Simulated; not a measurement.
# How long does CCSD(T) take for C3H6NaO?

C3H6NaO has 11 atoms, and is taken here as neutral and with spin multiplicity 2. A run at the CCSD(T)/def2-SVP level (101 basis functions) needed 56 s, on 2 threads of an Arm Neoverse V1. Every run below took under a minute.

Neighbour distances: Na–O 2.34 Å, C–O 1.21 Å, C–C 1.50 Å, C–H 1.09 to 1.10 Å. Single points, run with an electronic-structure code. Settings: unrestricted. Each run used 4 threads of an Arm Neoverse N1.

| Method | Basis | Energy (hartree) | Wall time | Notes |
| --- | --- | --- | --- | --- |
| LDA | def2-TZVPP | −353.01923 | 5.7 s |  |
| PBE-D4 | def2-TZVPP | −355.16812 | 10 s |  |
| r²SCAN-D4 | def2-TZVPP | −355.37840 | 21 s |  |
| B3LYP-D4 | def2-TZVPP | −355.55215 | 15 s |  |
| PBE0-D4 | def2-SVP (101 functions) | −354.92094 | 6.1 s |  |
| ωB97M-V | def2-TZVPP | −355.40938 | 35 s |  |
| B2PLYP | def2-TZVPP | −355.28767 | 26 s | 5 frozen orbitals |

No ratio to PBE-D4/def2-TZVPP is drawn for the higher levels, because of different settings or searches for a lower state.

Another geometry was used too. Neighbour distances: Na–O 2.17 Å, C–O 1.25 Å, C–C 1.50 Å, C–H 1.10 to 1.11 Å. Single points, computed with an electronic-structure code. Settings: unrestricted. Each one ran with 2 threads of an Arm Neoverse V1.

| Method | Basis | Energy (hartree) | Correlation energy (hartree) | Wall time | Notes |
| --- | --- | --- | --- | --- | --- |
| MP2 | def2-TZVPP | −354.79747 | −0.90520 | 28 s | 5 frozen orbitals |
| CCSD(T) | def2-SVP (101 functions) | −354.27974 | −0.66406 | 56 s | 5 frozen orbitals |

No ratio is drawn from the two times, since the runs differ in settings.

The CCSD(T)/def2-SVP run was launched with `dft run input.yaml --threads 2 --pin off --max-ram 4350MiB --events-out events.jsonl --progress --plain --runs-dir runs`.

Each time is the wall time of a single run on a shared host, where other jobs can slow it. The times of the program are those of a development build of December 2026. Unless noted, its times include a search for a lower state from other starts. The results hold for the settings shown, and need not be converged.
